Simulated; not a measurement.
# The cost of calculations on SiH2TeO

SiH2TeO has 5 atoms, and is taken here as neutral and with spin multiplicity 1. A run at the CCSD(T)/def2-TZVPP level (151 basis functions) finished in 10 s, on 2 threads of an Intel Xeon 6975P-C (Granite Rapids).

Neighbour distances: Si–Te 2.32 Å, O–H 0.97 Å. No bond of normal length joins H2O and SiTe, which come within 2.22 Å. Single points, run with an electronic-structure code. Settings: def2-TZVPP (151 functions); core potential. Hardware for each run: 2 threads of an Intel Xeon 6975P-C (Granite Rapids).
- PBE-D4: 0.75 s; energy −633.77222 hartree
- r²SCAN-D4: 1.3 s; energy −634.03581 hartree
- B3LYP-D4: 1.0 s; energy −634.11440 hartree
- PBE0-D4: 1.1 s; energy −633.80852 hartree, HOMO–LUMO gap 4.08 eV
- ωB97M-V: 3.2 s; energy −633.92563 hartree
- CCSD(T) (10 frozen orbitals): 10 s; energy −632.84184 hartree, correlation energy −0.83548 hartree

At the same numerical settings on the same kind of machine, ωB97M-V took about 2.5 times as long as r²SCAN-D4, and CCSD(T) about 7.7 times.

The CCSD(T) run was launched with `dft run in.yaml --threads 2 --pin off --events-out ev --progress --plain --max-ram 4352MiB`.

Times are wall-clock times, each measured once on a shared host, where other jobs can slow it. The program was a development build of December 2026, and later builds may differ in speed. Unless noted, its times include a search for a lower state from other starts. The results hold for the settings shown, and need not be converged.
